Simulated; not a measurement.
# Timings for YMoO3: PBE and r²SCAN

The system is a crystal of composition YMoO3. A run at the r²SCAN level (5 atoms, 10×10×10 k mesh) took 23 s, on 1 thread of an Intel Xeon at 2.5 GHz (Skylake/Cascade Lake). Every run below took under a minute.

Cell: 5 atoms, space group Pm-3m, edges of 3.962 Å, angles of 90°, 12.44 Å³ per atom. Single points with forces and stress, run with an electronic-structure code. Settings: a 10×10×10 k mesh. Hardware for each run: 1 thread of an Intel Xeon at 2.5 GHz (Skylake/Cascade Lake).

| Method | Basis | Gap (eV) | Pressure (GPa) | Wall time | Notes |
| --- | --- | --- | --- | --- | --- |
| PBE | PAW, 420 eV | none | 0.0 | 44 s | spin-polarised; also populations |
| r²SCAN | PAW, 500 eV | none | −3.3 | 23 s | no spin polarisation |

No ratio is drawn from the two times, since the runs differ in settings.

The r²SCAN run was launched with `dft run input.yaml --threads 1 --pin off --max-ram 2560MiB --backend cpu --events-out ev --progress --plain --runs-dir out`.

Times are wall-clock times, each measured once on a shared host, where other jobs can slow it. The program was a development build of December 2026, and later builds may differ in speed. Some runs may not have reached the lowest state. The results hold for the settings shown, and need not be converged.
